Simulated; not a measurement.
# Li16Nb15GeO47 at 3 levels of theory: results, times and hardware

The system is a supercell of composition Li16Nb15GeO47 with a charge of +1 per cell. A run at the HSE06 level (79 atoms, 1×1×1 k mesh) needed 84 s, on 8 threads of an Arm Neoverse V2, building on an earlier run. Every run below took under five minutes.

Cell: 79 atoms, edges of 11.101 Å, angles of 55.7°, 11.04 Å³ per atom. Single points with forces, run with an electronic-structure code. Settings: no spin polarisation. Each run used 8 threads of an Arm Neoverse V2.
- PBE (plane waves to 420 eV with PAW (an earlier set); 2×2×2 shifted mesh; started from an earlier run; also populations and analysis of states): 43 s; gap 3.17 eV, largest force 0.183 eV/Å
- r²SCAN (plane waves to 500 eV with PAW (an earlier set); 1×1×1 mesh): 11 s; gap 3.64 eV, largest force 0.390 eV/Å
- HSE06 (plane waves to 420 eV with PAW (an earlier set); 1×1×1 mesh; started from an earlier run; also populations and analysis of states): 84 s; gap 4.75 eV, largest force 0.575 eV/Å

No ratio to PBE is drawn for r²SCAN or HSE06, since the runs differ in settings.

The HSE06 run was launched with `dft run input.yaml --threads 8 --pin off --max-ram 18841MiB --backend cpu --events-out ev --progress --plain --runs-dir out`.

Each time is the wall time of a single run on a shared host, where other jobs can slow it. The times of the program are those of a development build of December 2026. Gaps lie between the cell's highest filled and lowest empty level on the k mesh. The 1×1×1 mesh is coarse, and a denser one would cost more. Results belong to these settings; their convergence is not shown here.
